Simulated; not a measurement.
# The cost of calculations on AlSiN2H8F

AlSiN2H8F has 13 atoms, and is taken here as neutral and with spin multiplicity 1. A geometry optimisation at the PBE0-D4/def2-SVP level (118 basis functions) needed 57 s, on 4 threads of an Arm Neoverse V1. Every run below took under a minute.

Neighbour distances at the start include: Al–Si 2.35 Å, Al–N 1.77 to 1.78 Å, Si–H 1.50 to 1.52 Å, F–H 0.93 Å. No bond of normal length joins AlSiN2H7 and HF, which come within 1.85 Å. Geometry optimisation, run with an electronic-structure code. Settings: def2-SVP (118 functions). PBE0-D4 took 57 s on 4 threads of an Arm Neoverse V1. Result: energy −745.36521 hartree, dipole 0.62 D.

Neighbour distances at the start include: Al–Si 2.35 Å, Al–N 1.80 Å, Si–H 1.51 to 1.53 Å, F–H 0.92 Å. No bond of normal length joins AlSiN2H7 and HF, which come within 1.91 Å. Geometry optimisation, run with an electronic-structure code. Settings: cc-pVDZ (118 functions). PBE took 30 s on 2 threads of an AMD EPYC 9R45 (Zen 5). Result: energy −745.62007 hartree, dipole 0.27 D.

The PBE0-D4/def2-SVP run was launched with `dft run input.yaml --threads 4 --pin off --max-ram 5120MiB --backend cpu --events-out ev --progress --plain --runs-dir out`.

Each time is the wall time of a single run on a host shared with other jobs, which makes it rough. The program was a development build of December 2026, and later builds may differ in speed. Unless noted, its times include a search for a lower state from other starts. Results belong to these settings; their convergence is not shown here.
